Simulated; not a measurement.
# What PBE and PBE0 cost for NbF4

NbF4 has 5 atoms, and is taken here with a charge of +1 and with spin multiplicity 3, which need not be its ground state. A run at the PBE0-D4/def2-TZVP level (164 basis functions) needed 9.5 s, on 4 threads of an Arm Neoverse V1. Every run below took under ten seconds.

Neighbour distances: Nb–F 1.86 Å. Single points, run with an electronic-structure code. Settings: def2-TZVP (164 functions); unrestricted; no search from other starts; core potential. Hardware for each run: 4 threads of an Arm Neoverse V1.

| Method | Energy (hartree) | Wall time | Notes |
| --- | --- | --- | --- |
| LDA | −453.63273 | 1.4 s | started from an earlier run |
| PBE-D4 | −455.93815 | 2.7 s | started from an earlier run |
| PBE0-D4 | −455.84995 | 9.5 s |  |

No ratio to PBE-D4 is drawn for PBE0-D4, since the runs differ in settings.

The PBE0-D4 run was launched with `dft run in.yaml --threads 4 --pin off --events-out ev --progress --plain --max-ram 4787MiB`.

Each time is the wall time of a single run on a shared host, where other jobs can slow it. The times of the program are those of a development build of December 2026. Results belong to these settings; their convergence is not shown here.
